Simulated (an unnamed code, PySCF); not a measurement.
# How long does CCSD(T) take for C4H2F2N2?

C4H2F2N2 (SMILES Fc1ccnc(F)n1) has 10 atoms, and is taken here as neutral and with spin multiplicity 1. A run at the CCSD(T)/def2-SVP level (122 basis functions) took 49 s in the unnamed code, on 2 threads of an Intel Xeon at 2.7 GHz.

Neighbour distances: C–F 1.32 Å, C–N 1.31 to 1.34 Å, C–C 1.39 to 1.40 Å, C–H 1.09 to 1.10 Å. Single points, computed with the unnamed code. Each one ran with 2 threads of an Intel Xeon at 2.7 GHz.

| Method | Basis | Energy (hartree) | Correlation energy (hartree) | Wall time | Notes |
| --- | --- | --- | --- | --- | --- |
| MP2 | def2-TZVPP (276 functions) | −462.08524 | −1.48474 | 22 s | 8 frozen orbitals |
| CCSD(T) | def2-SVP (122 functions) | −461.29674 | −1.24529 | 49 s | 8 frozen orbitals |

No cost ratio is given, since the runs differ in settings.

Another geometry was used too. Neighbour distances: C–F 1.32 to 1.33 Å, C–N 1.31 to 1.33 Å, C–C 1.39 Å, C–H 1.08 Å. TDDFT calculation with polarisability, computed with PySCF 2.14.0 (with in-house routines). Settings: def2-SVPD (182 functions); density fitting; PBE0 (6 singlets and 2 triplets). Result: lowest singlet excitation 4.90 eV, HOMO–LUMO gap 6.69 eV.

Neighbour distances: C–F 1.32 to 1.33 Å, C–N 1.31 to 1.33 Å, C–C 1.39 Å, C–H 1.08 Å. Single point, computed with the unnamed code. Settings: def2-SVP (122 functions); no search from other starts. r²SCAN-D4 took 5.4 s on 2 threads of an AMD EPYC (Zen 3). Result: energy −462.24444 hartree, HOMO–LUMO gap 4.62 eV.

The CCSD(T)/def2-SVP run was launched with `dft run input.yaml --threads 2 --pin off --max-ram 4350MiB --events-out events.jsonl --progress --plain --runs-dir runs`.

Each time is the wall time of a single run on a host shared with other jobs, which makes it rough. The times of the unnamed code are those of a development build of December 2026. Unless noted, its times include a search for a lower state from other starts. The results hold for the settings shown, and need not be converged.
